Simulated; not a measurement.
# What PBE and B2PLYP cost for C5H6O3

C5H6O3 has 14 atoms, and is taken here with a charge of +1 and with spin multiplicity 2. A run at the B2PLYP/def2-TZVPP level took 20 s, on 4 threads of an Arm Neoverse V2. Every run below took under a minute.

Neighbour distances: C–O 1.16 to 1.39 Å, C–C 1.41 to 1.46 Å, C–H 1.09 to 1.10 Å. Single points, computed with an electronic-structure code. Settings: def2-TZVPP; unrestricted. Each one ran with 4 threads of an Arm Neoverse V2.

| Method | Energy (hartree) | Wall time | Notes |
| --- | --- | --- | --- |
| LDA | −416.31249 | 3.7 s |  |
| PBE-D4 | −419.22010 | 7.0 s |  |
| r²SCAN-D4 | −419.47133 | 16 s |  |
| B3LYP-D4 | −419.69831 | 12 s |  |
| PBE0-D4 | −419.22467 | 12 s |  |
| ωB97M-V | −419.54100 | 30 s |  |
| B2PLYP | −419.36227 | 20 s | 8 frozen orbitals |

No ratio to PBE-D4 is drawn for the higher levels, because of searches for a lower state.

The B2PLYP run was launched with `dft run input.yaml --threads 4 --pin off --max-ram 10240MiB --backend cpu --events-out ev --progress --plain --runs-dir out`.

Times are wall-clock times, each measured once on a shared host, where other jobs can slow it. The program was a development build of December 2026, and later builds may differ in speed. Unless noted, its times include a search for a lower state from other starts. The results hold for the settings shown, and need not be converged.
